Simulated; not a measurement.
# Timings for C4H2N: r²SCAN and PBE0

C4H2N (SMILES C=C=C=C=[N-]) has 7 atoms, and is taken here with a charge of −1 and with spin multiplicity 3, which need not be its ground state. A run at the PBE0/def2-TZVPD level (203 basis functions) needed 13 s, on 2 threads of an Arm Neoverse V1. Every run below took under a minute.

Neighbour distances: C–N 1.18 Å, C–C 1.28 to 1.37 Å, C–H 1.10 Å. Single point, computed with an electronic-structure code. Settings: def2-TZVPD (203 functions); unrestricted. PBE0 took 13 s on 2 threads of an Arm Neoverse V1. Result: energy −208.05504 hartree.

Another geometry was used too. Neighbour distances: C–N 1.18 Å, C–C 1.25 to 1.33 Å, C–H 1.08 Å. Single point, run with an electronic-structure code. Settings: def2-SVPD (116 functions); unrestricted; no search from other starts. r²SCAN-D4 took 3.3 s on 2 threads of an Arm Neoverse V1. Result: energy −207.96970 hartree.

The PBE0/def2-TZVPD run was launched with `dft run input.yaml --threads 2 --pin off --max-ram 4350MiB --events-out events.jsonl --progress --plain --runs-dir runs`.

Times are wall-clock times, each measured once on a shared host, where other jobs can slow it. The program was a development build of December 2026, and later builds may differ in speed. Unless noted, its times include a search for a lower state from other starts. Results belong to these settings; their convergence is not shown here.
